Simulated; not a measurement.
# What PBE and MP2 cost for C6CrO6

C6CrO6 has 13 atoms, and is taken here as neutral and with spin multiplicity 1. A run at the MP2/def2-QZVPP level (760 basis functions) needed 5.8 s, on one NVIDIA H100 GPU and 4 threads of an AMD EPYC 7R13 (Zen 3).

Neighbour distances: Cr–C 1.89 Å, C–O 1.14 Å. Single points, computed with an electronic-structure code. Each one ran with one NVIDIA H100 GPU and 4 threads of an AMD EPYC 7R13 (Zen 3).

| Method | Basis | Energy (hartree) | Wall time | Notes |
| --- | --- | --- | --- | --- |
| LDA | def2-TZVPP | −1717.45430 | 2.4 s | also forces |
| PBE-D4 | def2-TZVPP | −1723.98400 | 2.5 s | also forces |
| B97M-V | def2-TZVPP | −1724.49972 | 2.9 s | also forces |
| r²SCAN-D4 | def2-TZVPP | −1724.53803 | 2.6 s | also forces |
| B3LYP-D4 | def2-TZVPP | −1724.90387 | 2.1 s | also forces |
| PBE0-D4 | def2-TZVPP | −1723.89896 | 2.3 s | also forces |
| ωB97M-V | def2-TZVPP | −1724.62404 | 3.3 s | also forces |
| PBE-QIDH | def2-TZVPP | −1723.70063 | 3.0 s |  |
| MP2 | def2-TZVPP | −1722.98845 | 2.4 s |  |
| MP2 | def2-QZVPP (760 functions) | −1723.24496 | 5.8 s |  |

No ratio to PBE-D4/def2-TZVPP is drawn for the higher levels, because of different settings or a GPU on a shared host.

Times are wall-clock times, each measured once on a shared host, where other jobs can slow it. Other jobs may have used the GPU too. The program was a development build of December 2026, and later builds may differ in speed. Unless noted, its times include a search for a lower state from other starts. The results hold for the settings shown, and need not be converged.
